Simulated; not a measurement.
# How long does CCSD(T) take for C4H5ClN2O?

C4H5ClN2O (SMILES OCn1cnc(Cl)c1) has 13 atoms, and is taken here as neutral and with spin multiplicity 1. A run at the CCSD(T)/def2-SVP level (141 basis functions) took 32 s, on 4 threads of an Arm Neoverse V1. Every run below took under a minute.

Neighbour distances include: C–Cl 1.72 Å, C–O 1.39 Å, C–N 1.32 to 1.45 Å, C–C 1.38 Å. Single points, run with an electronic-structure code. Hardware for each run: 4 threads of an Arm Neoverse V1.

| Method | Basis | Energy (hartree) | Correlation energy (hartree) | HOMO–LUMO gap (eV) | Dipole (D) | Wall time | Notes |
| --- | --- | --- | --- | --- | --- | --- | --- |
| PBE0 | def2-SVPD (210 functions) | −799.45405 | – | 6.60 | 4.33 | 6.3 s | also forces |
| MP2 | def2-TZVPP (329 functions) | −799.23179 | −1.46967 | – | – | 9.3 s | 12 frozen orbitals |
| CCSD(T) | def2-SVP (141 functions) | −798.47371 | −1.25821 | – | – | 32 s | 12 frozen orbitals |

No ratio to PBE0/def2-SVPD is drawn for MP2/def2-TZVPP or CCSD(T)/def2-SVP, since the runs differ in settings.

Another geometry was used too. Neighbour distances include: C–Cl 1.70 Å, C–O 1.39 Å, C–N 1.30 to 1.44 Å, C–C 1.37 Å. Single point, computed with an electronic-structure code. Settings: def2-SVP (141 functions); no search from other starts. r²SCAN-D4 took 2.1 s on 4 threads of an Arm Neoverse V1. Result: energy −799.73535 hartree.

The CCSD(T)/def2-SVP run was launched with `dft run input.yaml --threads 4 --pin off --max-ram 7830MiB --events-out events.jsonl --progress --plain --runs-dir runs`.

Times are wall-clock times, each measured once on a shared host, where other jobs can slow it. The program was a development build of December 2026, and later builds may differ in speed. Unless noted, its times include a search for a lower state from other starts. Results belong to these settings; their convergence is not shown here.
